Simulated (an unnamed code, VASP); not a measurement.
# The cost of calculations on BaTe

The system is a crystal of composition BaTe. A run at the G₀W₀+BSE@PBE level (2 atoms, 3×3×3 k mesh) finished in 4.1 min in VASP, with 1 MPI rank on an Intel Xeon Platinum 8375C (Ice Lake).

Cell: 2 atoms, space group Fm-3m, edges of 4.822 Å, angles of 60°, 39.65 Å³ per atom. Single points, run with VASP 6.6.1.

| Method | Basis | k mesh | Gap (eV) | Lowest direct exciton (eV) | Pressure (GPa) | Wall time | Hardware | Notes |
| --- | --- | --- | --- | --- | --- | --- | --- | --- |
| LDA+SOC | PAW (Ba_sv, Te), 520 eV | 6×6×6 | – | – | 1.2 | 2.1 min | 2 MPI ranks, AMD EPYC 9R45 (Zen 5) | noncollinear spin; also bands on a path and populations |
| PBE+SOC | PAW (Ba_sv, Te), 520 eV | 6×6×6 | – | – | 4.2 | 2.3 min | 2 MPI ranks, AMD EPYC 9R45 (Zen 5) | noncollinear spin; also bands on a path and populations |
| r²SCAN+SOC | PAW (Ba_sv, Te), 520 eV | 6×6×6 | – | – | 4.5 | 12 min | 2 MPI ranks, AMD EPYC 9R45 (Zen 5) | noncollinear spin; also bands on a path and populations |
| HSE06 | PAW (Ba_sv, Te), 520 eV | 6×6×6 | 2.03 | – | 3.9 | 12 min | 1 × NVIDIA H100 + 1 MPI rank, Intel Xeon Platinum 8481C (Sapphire Rapids) | no spin polarisation; also fields on a grid |
| PBE0 | PAW (Ba_sv, Te), 520 eV | 4×4×4 | 2.72 | – | 3.9 | 14 min | 1 MPI rank, Intel Xeon Platinum 8259CL (Cascade Lake) | no spin polarisation |
| G₀W₀@HSE06 | PAW (Ba_sv_GW, Te_GW), 300 eV | 3×3×3 | 2.90 | – | – | 1.8 min | 4 MPI ranks, Intel Xeon Platinum 8488C (Sapphire Rapids) | 220 bands; screening to 130 eV; PRECFOCK = Fast; no spin polarisation |
| G₀W₀@PBE | PAW (Ba_sv_GW, Te_GW), 450 eV | 4×4×4 | 2.36 | – | – | 7.3 min | 1 MPI rank, Intel Xeon Platinum 8488C (Sapphire Rapids) | 306 bands; screening to 140 eV; PRECFOCK = Fast; no spin polarisation |
| evGW₀@r²SCAN | PAW (Ba_sv_GW, Te_GW), 300 eV | 3×3×3 | 2.92 | – | – | 2.8 min | 4 MPI ranks, Intel Xeon Platinum 8259CL (Cascade Lake) | 276 bands; screening to 130 eV; 4 iterations; PRECFOCK = Fast; no spin polarisation |
| G₀W₀+BSE@PBE | PAW (Ba_sv_GW, Te_GW), 450 eV | 3×3×3 | 2.59 | 2.49 | – | 4.1 min | 1 MPI rank, Intel Xeon Platinum 8375C (Ice Lake) | 498 bands; screening to 150 eV; BSE over 4 filled and 4 empty bands; PRECFOCK = Fast in GW; no spin polarisation |

No ratio to PBE+SOC is drawn for the higher levels, because of different hardware or settings or possibly different loads on the hosts. The 2.90 eV of G₀W₀@HSE06 is a quasiparticle gap; its starting point has 2.41 eV. The exciton of G₀W₀+BSE@PBE is to be compared with that run's direct quasiparticle gap of 2.96 eV. The times of HSE06 and PBE0 include a first step with PBE, which took 13 s and 19 s. Of the 4.1 min for G₀W₀+BSE@PBE, the GW step itself took 3.1 min and the BSE step took 5.9 s.

The cell is the same as above. Single points, run with the unnamed code. Settings: no spin polarisation.

| Method | Basis | k mesh | Gap (eV) | Pressure (GPa) | Notes |
| --- | --- | --- | --- | --- | --- |
| PBE | PAW, 420 eV | 4×4×4 | 1.42 | 3.9 | also forces and stress |
| r²SCAN | PAW, 500 eV | 6×6×6 | 1.78 | 4.1 | also forces, stress, bands on a path and fields on a grid |
| PBE0 | PAW, 420 eV | 4×4×4 | 2.76 | 3.7 | also forces, stress, bands on a path and fields on a grid |
| G₀W₀@PBE | PAW, 420 eV | 4×4×4 | 2.41 | – | 587 empty bands; screening to 220 eV; contour deformation |

No ratio to PBE is drawn for r²SCAN, PBE0 or G₀W₀@PBE, since the runs differ in hardware and settings. From PBE to PBE0 the gap goes from 1.42 to 2.76 eV. The 2.41 eV of G₀W₀@PBE is a quasiparticle gap; its starting point has 1.42 eV.

Another cell: 2 atoms, space group Fm-3m, edges of 4.757 Å, angles of 60°, 38.07 Å³ per atom. Single points, computed with VASP 6.6.1. Settings: a 4×4×4 k mesh; no spin polarisation. Each run used 1 MPI rank on an Intel Xeon Platinum 8488C (Sapphire Rapids).

| Method | Basis | Gap (eV) | Pressure (GPa) | Correlation energy (eV/atom) | Wall time | Notes |
| --- | --- | --- | --- | --- | --- | --- |
| PBE | PAW (Ba_sv, Te), 500 eV | 1.20 | 6.4 | – | 15 s |  |
| RPA@PBE | PAW (Ba_sv_GW, Te_GW), 350 eV | – | – | −10.979 | 72 min | response to 250 eV, extrapolated; PRECFOCK = Fast |

No ratio is drawn from the two times, since the runs differ in settings. Of the 72 min for RPA@PBE, the RPA step itself took 69 min.

Starting cell: 2 atoms, space group Fm-3m, edges of 4.822 Å, angles of 60°, 39.65 Å³ per atom. Relaxations of cell and atoms, computed with VASP 6.6.1. Settings: plane waves to 600 eV with PAW (Ba_sv, Te); an 8×8×8 k mesh; no spin polarisation. Each run used 1 MPI rank on an Intel Xeon 6975P-C (Granite Rapids).

| Method | Relaxed volume (Å³/atom) | Gap (eV) | Wall time |
| --- | --- | --- | --- |
| PBEsol | 42.29 | 1.40 | 45 s |
| r²SCAN | 44.46 | 1.95 | 3.6 min |

No cost ratio is given, because of possibly different numbers of steps. The cell relaxes to 44.46 Å³ per atom with r²SCAN, against 42.29 with PBEsol. The time of r²SCAN includes a first step with PBE, which took 15 s.

Each step of the G₀W₀+BSE@PBE run was launched with `mpirun -np 1 vasp_std > vasp.out`.

Times are wall-clock times, each measured once on a host shared with other jobs, which makes it rough. Other jobs may have used the GPU too. The unnamed code was a development build of December 2026. Gaps are read on the k mesh, which can miss the band edges. Results belong to these settings; their convergence is not shown here.
